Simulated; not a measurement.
# Timings for C4H4OSe: r²SCAN, CCSD(T) and more

C4H4OSe (SMILES C=C1OC=C[Se]1) has 10 atoms, and is taken here as neutral and with spin multiplicity 1. A run at the CCSD(T)/def2-SVP level (122 basis functions) needed 8.4 s, on 2 threads of an AMD EPYC 9R45 (Zen 5). Every run below took under ten seconds.

Neighbour distances: C–Se 1.90 to 1.93 Å, C–O 1.36 to 1.37 Å, C–C 1.34 Å, C–H 1.09 Å. Single points, computed with an electronic-structure code. Each one ran with 2 threads of an AMD EPYC 9R45 (Zen 5).

| Method | Basis | Energy (hartree) | Correlation energy (hartree) | Wall time | Notes |
| --- | --- | --- | --- | --- | --- |
| MP2 | def2-TZVPP (259 functions) | −2629.66270 | −1.13394 | 3.9 s | 14 frozen orbitals |
| CCSD(T) | def2-SVP (122 functions) | −2628.96783 | −1.00290 | 8.4 s | 14 frozen orbitals |

No ratio is drawn from the two times, since the runs differ in settings.

Another geometry was used too. Neighbour distances: C–Se 1.90 to 1.93 Å, C–O 1.35 to 1.36 Å, C–C 1.33 Å, C–H 1.07 to 1.08 Å. Single point, computed with an electronic-structure code. Settings: def2-SVP (122 functions); no search from other starts. r²SCAN-D4 took 0.80 s on 2 threads of an AMD EPYC 9R45 (Zen 5). Result: energy −2630.95477 hartree.

The CCSD(T)/def2-SVP run was launched with `dft run input.yaml --threads 2 --pin off --max-ram 4350MiB --events-out events.jsonl --progress --plain --runs-dir runs`.

Times are wall-clock times, each measured once on a host shared with other jobs, which makes it rough. The program was a development build of December 2026, and later builds may differ in speed. Unless noted, its times include a search for a lower state from other starts. The results hold for the settings shown, and need not be converged.
